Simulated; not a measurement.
# How long does PBE0 take for WPH9?

WPH9 has 11 atoms, and is taken here as neutral and with spin multiplicity 1. A geometry optimisation at the PBE0-D4/def2-SVP level (95 basis functions) took 59 s, on 2 threads of an Arm Neoverse V1. Every run below took under five minutes.

Neighbour distances at the start: W–P 2.43 Å, W–H 1.67 to 1.73 Å, P–H 1.43 to 1.44 Å, H–H 0.72 Å. No bond of normal length joins WPH7 and H2, which come within 2.44 Å. Geometry optimisation, computed with an electronic-structure code. Settings: def2-SVP (95 functions); core potential. PBE0-D4 took 59 s on 2 threads of an Arm Neoverse V1. Result: energy −413.45013 hartree, dipole 1.31 D.

Neighbour distances at the start: W–P 2.45 Å, W–H 1.67 to 1.73 Å, P–H 1.41 to 1.42 Å, H–H 0.71 Å. No bond of normal length joins WPH7 and H2, which come within 2.52 Å. Geometry optimisation, run with an electronic-structure code. Settings: def2-SVP (95 functions); core potential. HF took 96 s on 1 thread of an Arm Neoverse N1. Result: energy −412.05134 hartree, dipole 2.03 D.

The PBE0-D4 run was launched with `dft run input.yaml --threads 2 --pin off --max-ram 3072MiB --backend cpu --events-out ev --progress --plain --runs-dir out`.

Each time is the wall time of a single run on a shared host, where other jobs can slow it. The program was a development build of December 2026, and later builds may differ in speed. Unless noted, its times include a search for a lower state from other starts. The results hold for the settings shown, and need not be converged.
